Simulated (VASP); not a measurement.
What PBE and PBE0 cost for Ba2CdSb2

The system is a crystal of composition Ba2CdSb2. A run at the PBE0 level (10 atoms, 2×2×2 k mesh) finished in 39 min in VASP, with 1 MPI rank on an Intel Xeon Platinum 8375C (Ice Lake).

Cell: 10 atoms, space group Ibam, edges of 7.194, 8.950 and 8.950 Å, angles of 70.6°, 113.7° and 66.3°, 39.06 Å³ per atom. Single points with forces and stress, computed with VASP 6.6.1. Settings: no spin polarisation.

Method  Basis                        k mesh  Gap (eV)  Pressure (GPa)  Largest force (eV/Å)  Wall time  Hardware                                          Notes
PBE     PAW (Ba_sv, Cd, Sb), 500 eV  6×6×6   0.39      0.7             0.759                 19 min     1 MPI rank, AMD EPYC (Zen 5)
PBE0    PAW (Ba_sv, Cd, Sb), 400 eV  2×2×2   1.54      −0.3            0.607                 39 min     1 MPI rank, Intel Xeon Platinum 8375C (Ice Lake)  PRECFOCK = Fast; also fields on a grid

No cost ratio is given, since the runs differ in hardware and settings. The forces show that the atoms are well away from equilibrium. The time of PBE0 includes a first step with PBE, which took 84 s.

Each step of the PBE0 run was launched with:
    mpirun -np 1 vasp_std > vasp.out

Each time is the wall time of a single run on a host shared with other jobs, which makes it rough. Gaps are read on the k mesh, which can miss the band edges. Results belong to these settings; their convergence is not shown here.
